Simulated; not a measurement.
# The cost of calculations on HfZrS4

The system is a crystal of composition HfZrS4. A run at the r²SCAN level (6 atoms, 12×12×2 k mesh) needed 34 s, on 1 thread of an Arm Neoverse V1, building on an earlier run.

Cell: 6 atoms, space group P-3m1, edges of 3.668, 3.668 and 13.589 Å, angles of 90°, 90° and 120°, 26.39 Å³ per atom. Single points, computed with an electronic-structure code. Settings: a 12×12×2 k mesh; no spin polarisation. Each one ran with 1 thread of an Arm Neoverse V1.

| Method | Basis | Gap (eV) | Pressure (GPa) | Wall time | Notes |
| --- | --- | --- | --- | --- | --- |
| PBE | PAW, 420 eV | 1.13 | 0.0 | 2.2 min | also forces, stress, bands on a path, DOS, Bader charges, populations and fields on a grid |
| r²SCAN | PAW, 500 eV | 1.46 | – | 34 s | started from an earlier run; also analysis of states |

No cost ratio is given, since the runs differ in settings.

The r²SCAN run was launched with `dft run input.yaml --threads 1 --pin off --max-ram 2560MiB --backend cpu --events-out ev --progress --plain --runs-dir out`.

Times are wall-clock times, each measured once on a shared host, where other jobs can slow it. The program was a development build of December 2026, and later builds may differ in speed. Gaps are read on the k mesh, which can miss the band edges. The results hold for the settings shown, and need not be converged.
